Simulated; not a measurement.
What PBE and PBE0 cost for In10N11H28

In10N11H28 has 49 atoms, and is taken here as neutral and with spin multiplicity 2. A run at the PBE0-D4/def2-SVP level (554 basis functions) finished in 29 s, on one NVIDIA H100 GPU and 2 threads of an AMD EPYC 7R13 (Zen 3), building on an earlier run. Every run below took under a minute.

Neighbour distances: In–In 3.19 to 3.49 Å, In–N 2.14 to 2.28 Å, In–H 1.72 to 1.76 Å, N–H 1.02 to 1.03 Å. Single points, computed with an electronic-structure code. Settings: def2-SVP (554 functions); unrestricted; no search from other starts; density fitting; core potential; started from an earlier run. Hardware for each run: one NVIDIA H100 GPU and 2 threads of an AMD EPYC 7R13 (Zen 3).

Method   Energy (hartree)  Wall time
PBE-D4   −2519.62297       20 s
PBE0-D4  −2519.67053       29 s

No ratio is drawn from the two times, because of a start from an earlier run. A busy host probably lengthened the runs of PBE-D4 and PBE0-D4.

The PBE0-D4 run was launched with:
    dft run in.yaml --threads 2 --pin off --events-out ev --progress --plain --max-ram 32768MiB --backend cuda --devices 0, --max-vram 18GiB

Times are wall-clock times, each measured once on a shared host, where other jobs can slow it. Other jobs may have used the GPU too. The program was a development build of December 2026, and later builds may differ in speed. Results belong to these settings; their convergence is not shown here.
